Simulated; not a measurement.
# How long does r²SCAN take for WGa62O96?

The system is a supercell of composition WGa62O96 with a charge of +1 per cell. A run at the r²SCAN level (159 atoms, 1×1×1 k mesh) needed 9.5 s, on one NVIDIA H100 GPU and 4 threads of an AMD EPYC 7R13 (Zen 3).

Cell: 159 atoms, edges of 12.456, 12.333 and 11.754 Å, angles of 90°, 103.7° and 90°, 11.03 Å³ per atom. Single points with forces, run with an electronic-structure code. Settings: spin-polarised; total moment held. Each run used one NVIDIA H100 GPU and 4 threads of an AMD EPYC 7R13 (Zen 3).

| Method | Basis | k mesh | Gap (eV) | Largest force (eV/Å) | Net moment (μB) | Wall time | Notes |
| --- | --- | --- | --- | --- | --- | --- | --- |
| PBE | PAW (an earlier set), 420 eV | 2×2×2 shifted | 0.16 | 0.051 | 1.00 | 78 s | started from an earlier run; also populations, field gradients and analysis of states |
| r²SCAN | PAW (an earlier set), 500 eV | 1×1×1 | 0.22 | 0.462 | 1.00 | 9.5 s |  |

No cost ratio is given, since the runs differ in settings.

Times are wall-clock times, each measured once on a shared host, where other jobs can slow it. Other jobs may have used the GPU too. The times of the program are those of a development build of December 2026. With spin, its times can include a search for a lower state. Gaps lie between the cell's highest filled and lowest empty level on the k mesh. Results belong to these settings; their convergence is not shown here.
